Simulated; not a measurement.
# What PBE and PBE0 cost for CGe3

CGe3 has 4 atoms, and is taken here with a charge of +1 and with spin multiplicity 2. A run at the PBE0-D4/def2-TZVP level (175 basis functions) took 6.5 s, on 4 threads of an Arm Neoverse V2.

Neighbour distances: Ge–Ge 2.61 Å, Ge–C 1.87 to 2.07 Å. Single points, computed with an electronic-structure code. Settings: def2-TZVP (175 functions); unrestricted; no search from other starts. Each run used 4 threads of an Arm Neoverse V2.
- PBE-D4 (started from an earlier run): 2.8 s; energy −6267.83777 hartree
- r²SCAN-D4 (started from an earlier run): 8.5 s; energy −6268.75335 hartree
- PBE0-D4: 6.5 s; energy −6267.97997 hartree

No ratio to PBE-D4 is drawn for r²SCAN-D4 or PBE0-D4, because of different settings or a start from an earlier run.

The PBE0-D4 run was launched with `dft run in.yaml --threads 4 --pin off --events-out ev --progress --plain --max-ram 4787MiB`.

Each time is the wall time of a single run on a shared host, where other jobs can slow it. The times of the program are those of a development build of December 2026. The results hold for the settings shown, and need not be converged.
